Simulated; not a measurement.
# How long does PBE0 take for BSiH5O3?

BSiH5O3 has 10 atoms, and is taken here with a charge of −1 and with spin multiplicity 2. A run at the PBE0/def2-TZVPD level (245 basis functions) finished in 14 s, on 2 threads of an Arm Neoverse V1. Every run below took under a minute.

Neighbour distances: Si–O 1.65 Å, B–O 1.36 to 1.37 Å, Si–H 1.48 Å, O–H 0.96 Å. Single point with forces, run with an electronic-structure code. Settings: pcseg-2 (224 functions); restricted open-shell. ωB97 took 9.0 s on 4 threads of an Arm Neoverse V1. Result: energy −543.21993 hartree.

Another geometry was used too. Neighbour distances: Si–O 1.68 Å, B–O 1.36 to 1.37 Å, Si–H 1.49 Å, O–H 0.96 Å. Single point, computed with an electronic-structure code. Settings: def2-TZVPD (245 functions); unrestricted; no search from other starts. PBE0 took 14 s on 2 threads of an Arm Neoverse V1. Result: energy −542.92055 hartree.

The PBE0/def2-TZVPD run was launched with `dft run input.yaml --threads 2 --pin off --max-ram 5220MiB --events-out events.jsonl --progress --plain --runs-dir runs`.

Times are wall-clock times, each measured once on a host shared with other jobs, which makes it rough. The times of the program are those of a development build of December 2026. Unless noted, its times include a search for a lower state from other starts. The results hold for the settings shown, and need not be converged.
